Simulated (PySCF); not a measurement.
# Timings for C2H2N2Se: PBE and PBE0

C2H2N2Se (SMILES c1cn[se]n1) has 7 atoms, and is taken here as neutral and with spin multiplicity 1. An NMR calculation at the PBE0/pcSseg-1 level (119 basis functions) took 8.4 s in PySCF, on 1 thread of an Arm Neoverse V2.

Neighbour distances: N–Se 1.80 Å, C–N 1.30 Å, C–C 1.44 Å, C–H 1.10 Å. NMR calculations, run with PySCF 2.14.0 (with in-house routines). Settings: density fitting. Hardware for each run: 1 thread of an Arm Neoverse V2.

| Method | Basis | Mean C shielding (ppm) | Mean H shielding (ppm) | HOMO–LUMO gap (eV) | Wall time | Notes |
| --- | --- | --- | --- | --- | --- | --- |
| PBE | pcSseg-2 (235 functions) | 21.4 | 22.43 | 3.85 | 26 s |  |
| PBE0 | pcSseg-1 (119 functions) | 28.0 | 22.55 | 5.80 | 8.4 s | also field gradients and fields on a grid |

No cost ratio is given, since the runs differ in settings.

Each time is the wall time of a single run on a host shared with other jobs, which makes it rough. Results belong to these settings; their convergence is not shown here.
